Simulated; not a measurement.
C6H7BO at 3 levels of theory: results, times and hardware

C6H7BO (SMILES OB1C=CC=CC=C1) has 15 atoms, and is taken here as neutral and with spin multiplicity 1. A run at the CCSD(T)/def2-SVP level (147 basis functions) needed 40 s, on 4 threads of an Arm Neoverse V1. Every run below took under a minute.

Neighbour distances include: B–O 1.37 Å, C–C 1.36 to 1.43 Å, B–C 1.54 Å, O–H 0.96 Å. Single points, run with an electronic-structure code. Hardware for each run: 4 threads of an Arm Neoverse V1.

Method   Basis                       Energy (hartree)  Correlation energy (hartree)  Wall time  Notes
MP2      def2-TZVPP (346 functions)  −332.26295        −1.27684                      12 s       8 frozen orbitals
CCSD(T)  def2-SVP (147 functions)    −331.75910        −1.14190                      40 s       8 frozen orbitals

No cost ratio is given, since the runs differ in settings.

Another geometry was used too. Neighbour distances include: B–O 1.36 Å, C–C 1.35 to 1.42 Å, B–C 1.54 to 1.55 Å, O–H 0.96 Å. Single point, run with an electronic-structure code. Settings: def2-SVP (147 functions); no search from other starts. r²SCAN-D4 took 2.2 s on 4 threads of an Arm Neoverse V1. Result: energy −332.51736 hartree.

The CCSD(T)/def2-SVP run was launched with:
    dft run input.yaml --threads 4 --pin off --max-ram 7830MiB --events-out events.jsonl --progress --plain --runs-dir runs

Times are wall-clock times, each measured once on a shared host, where other jobs can slow it. The program was a development build of December 2026, and later builds may differ in speed. Unless noted, its times include a search for a lower state from other starts. Results belong to these settings; their convergence is not shown here.
